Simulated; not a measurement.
# TaH2O2Cl3: results and run times by method

TaH2O2Cl3 (SMILES [OH][Ta]([OH])([Cl])([Cl])[Cl]) has 8 atoms, and is taken here as neutral and with spin multiplicity 1. A run at the CCSD(T)/def2-TZVPP level (272 basis functions) took 7.8 min, on 4 threads of an Arm Neoverse V2.

Neighbour distances: Ta–Cl 2.29 to 2.33 Å, Ta–O 1.88 to 1.89 Å, O–H 0.96 Å. Single points, computed with an electronic-structure code. Settings: core potential. Each run used 4 threads of an Arm Neoverse V2.

| Method | Basis | Energy (hartree) | Correlation energy (hartree) | HOMO–LUMO gap (eV) | Dipole (D) | Wall time | Notes |
| --- | --- | --- | --- | --- | --- | --- | --- |
| LDA | def2-TZVPP (272 functions) | −1584.07369 | – | 3.81 | – | 1.9 s |  |
| revPBE-D4 | def2-TZVPP (272 functions) | −1589.47502 | – | 3.90 | – | 2.9 s |  |
| B97M-V | def2-TZVPP (272 functions) | −1589.30543 | – | 4.45 | – | 13 s |  |
| r²SCAN-D4 | def2-TZVPP (272 functions) | −1589.57869 | – | 4.31 | 4.11 | 7.5 s | also forces |
| HSE06-D4 | def2-TZVPP (272 functions) | −1589.04668 | – | 5.22 | – | 5.5 s |  |
| LC-ωPBE | def2-TZVPP (272 functions) | −1589.24275 | – | 10.92 | – | 3.8 s |  |
| PBE0-D4 | def2-TZVPP (272 functions) | −1589.07745 | – | 6.00 | – | 5.5 s |  |
| PBE-QIDH | def2-TZVPP (272 functions) | −1588.71322 | – | – | – | 8.5 s | 17 frozen orbitals |
| MP2 | def2-QZVPP (465 functions) | −1587.85048 | −1.61174 | – | – | 21 s | 17 frozen orbitals |
| RPA@PBE | def2-TZVPP (272 functions) | −1588.32619 | −2.23762 | – | – | 8.0 s | 17 frozen orbitals |
| CCSD(T) | def2-TZVPP (272 functions) | −1587.74675 | −1.55390 | – | – | 7.8 min | 17 frozen orbitals |

At the same numerical settings on the same kind of machine, PBE-QIDH/def2-TZVPP took about 4.6 times as long as LDA/def2-TZVPP, RPA@PBE/def2-TZVPP about 4.3 times and CCSD(T)/def2-TZVPP about 250 times. No ratio to LDA/def2-TZVPP is drawn for r²SCAN-D4/def2-TZVPP or MP2/def2-QZVPP, since the runs differ in settings.

The CCSD(T)/def2-TZVPP run was launched with `dft run in.yaml --threads 4 --pin off --events-out ev --progress --plain --max-ram 11315MiB`.

Each time is the wall time of a single run on a host shared with other jobs, which makes it rough. The times of the program are those of a development build of December 2026. Unless noted, its times include a search for a lower state from other starts. The results hold for the settings shown, and need not be converged.
